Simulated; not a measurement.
# How long does CCSD(T) take for B3N3H5OF?

B3N3H5OF (SMILES ON1BNB(F)NB1) has 13 atoms, and is taken here as neutral and with spin multiplicity 1. A run at the CCSD(T)/def2-SVP level (137 basis functions) took 1.7 min, on 2 threads of an AMD EPYC (Zen 3).

Neighbour distances include: N–O 1.39 Å, B–F 1.34 Å, B–N 1.42 to 1.43 Å, O–H 0.97 Å. Single points, run with an electronic-structure code. Each run used 2 threads of an AMD EPYC (Zen 3).

| Method | Basis | Energy (hartree) | Correlation energy (hartree) | Wall time | Notes |
| --- | --- | --- | --- | --- | --- |
| MP2 | def2-TZVPP (318 functions) | −416.42100 | −1.37406 | 30 s | 8 frozen orbitals |
| CCSD(T) | def2-SVP (137 functions) | −415.73155 | −1.17179 | 1.7 min | 8 frozen orbitals |

No cost ratio is given, since the runs differ in settings.

Another geometry was used too. Neighbour distances include: N–O 1.42 Å, B–F 1.34 Å, B–N 1.41 to 1.42 Å, O–H 0.97 Å. Single point, computed with an electronic-structure code. Settings: def2-SVP (137 functions); no search from other starts. r²SCAN-D4 took 6.6 s on 2 threads of an AMD EPYC (Zen 3). Result: energy −416.60123 hartree, HOMO–LUMO gap 5.24 eV.

The CCSD(T)/def2-SVP run was launched with `dft run input.yaml --threads 2 --pin off --max-ram 5220MiB --events-out events.jsonl --progress --plain --runs-dir runs`.

Each time is the wall time of a single run on a shared host, where other jobs can slow it. The times of the program are those of a development build of December 2026. Unless noted, its times include a search for a lower state from other starts. Results belong to these settings; their convergence is not shown here.
